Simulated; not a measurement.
# Timings for Cs2O: PBE and r²SCAN

The system is a crystal of composition Cs2O. A run at the r²SCAN level (3 atoms, 10×10×6 k mesh) finished in 53 s, on 1 thread of an Arm Neoverse V2, building on an earlier run.

Cell: 3 atoms, space group P-4m2, edges of 4.384, 4.384 and 7.516 Å, angles of 90°, 48.14 Å³ per atom. Single points, computed with an electronic-structure code. Settings: no spin polarisation. Each one ran with 1 thread of an Arm Neoverse V2.
- PBE (plane waves to 420 eV with PAW; 4×4×2 mesh; also forces and stress): 2.1 s; gap 0.05 eV, pressure 0.0 GPa, largest force 0.008 eV/Å
- r²SCAN (plane waves to 500 eV with PAW; 10×10×6 mesh; started from an earlier run; also bands on a path): 53 s; gap 0.25 eV

No cost ratio is given, since the runs differ in settings.

The r²SCAN run was launched with `dft run input.yaml --threads 1 --pin off --max-ram 3072MiB --backend cpu --events-out ev --progress --plain --runs-dir out`.

Each time is the wall time of a single run on a shared host, where other jobs can slow it. The program was a development build of December 2026, and later builds may differ in speed. Gaps are read on the k mesh, which can miss the band edges. Results belong to these settings; their convergence is not shown here.
